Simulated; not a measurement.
# Timings for CH3GaO: PBE, CCSD(T) and more

CH3GaO has 6 atoms, and is taken here as neutral and with spin multiplicity 1. A run at the CCSD(T)/def2-TZVPP level (152 basis functions) took 36 s, on 2 threads of an Arm Neoverse V1. Every run below took under a minute.

Neighbour distances: Ga–C 1.91 Å, C–O 1.28 Å, Ga–H 1.56 Å, O–H 0.98 Å. Single points, run with an electronic-structure code. Settings: def2-TZVPP (152 functions). Each one ran with 2 threads of an Arm Neoverse V1.

| Method | Energy (hartree) | Correlation energy (hartree) | HOMO–LUMO gap (eV) | Wall time | Notes |
| --- | --- | --- | --- | --- | --- |
| PBE-D4 | −2039.48442 | – | – | 1.6 s |  |
| r²SCAN-D4 | −2039.83018 | – | – | 3.7 s |  |
| B3LYP-D4 | −2039.96387 | – | – | 2.3 s |  |
| PBE0-D4 | −2039.51939 | – | 3.69 | 2.2 s |  |
| ωB97M-V | −2039.75535 | – | – | 8.0 s |  |
| CCSD(T) | −2038.29796 | −0.65544 | – | 36 s | 11 frozen orbitals |

At the same numerical settings on the same kind of machine, r²SCAN-D4 took about 2.3 times as long as PBE-D4, ωB97M-V about 5.0 times and CCSD(T) about 22 times.

The CCSD(T) run was launched with `dft run in.yaml --threads 2 --pin off --events-out ev --progress --plain --max-ram 4352MiB`.

Times are wall-clock times, each measured once on a host shared with other jobs, which makes it rough. The times of the program are those of a development build of December 2026. Unless noted, its times include a search for a lower state from other starts. Results belong to these settings; their convergence is not shown here.
